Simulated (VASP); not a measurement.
# LiMg14Sn at 2 levels of theory: results, times and hardware

The system is a crystal of composition LiMg14Sn. A run at the r²SCAN level (16 atoms, 6×6×3 k mesh) took 37 min in VASP, with 1 MPI rank on an Intel Xeon Platinum 8259CL (Cascade Lake).

Cell: 16 atoms, space group P-6m2, edges of 6.317, 6.317 and 10.499 Å, angles of 90°, 90° and 120°, 22.68 Å³ per atom. Single points with forces, stress and field gradients, computed with VASP 6.6.1. Settings: a 6×6×3 k mesh; no spin polarisation.

| Method | Basis | Gap (eV) | Pressure (GPa) | Largest force (eV/Å) | Wall time | Hardware |
| --- | --- | --- | --- | --- | --- | --- |
| PBE | PAW (Li_sv, Mg, Sn_d), 650 eV | none | 0.0 | 0.027 | 6.5 min | 1 MPI rank, Intel Xeon |
| r²SCAN | PAW (Li_sv, Mg, Sn_d), 520 eV | none | – | 0.040 | 37 min | 1 MPI rank, Intel Xeon Platinum 8259CL (Cascade Lake) |

No ratio is drawn from the two times, since the runs differ in hardware and settings. The time of r²SCAN includes a first step with PBE, which took 4.9 min.

Each step of the r²SCAN run was launched with `mpirun -np 1 vasp_std > vasp.out`.

Times are wall-clock times, each measured once on a shared host, where other jobs can slow it. The results hold for the settings shown, and need not be converged.
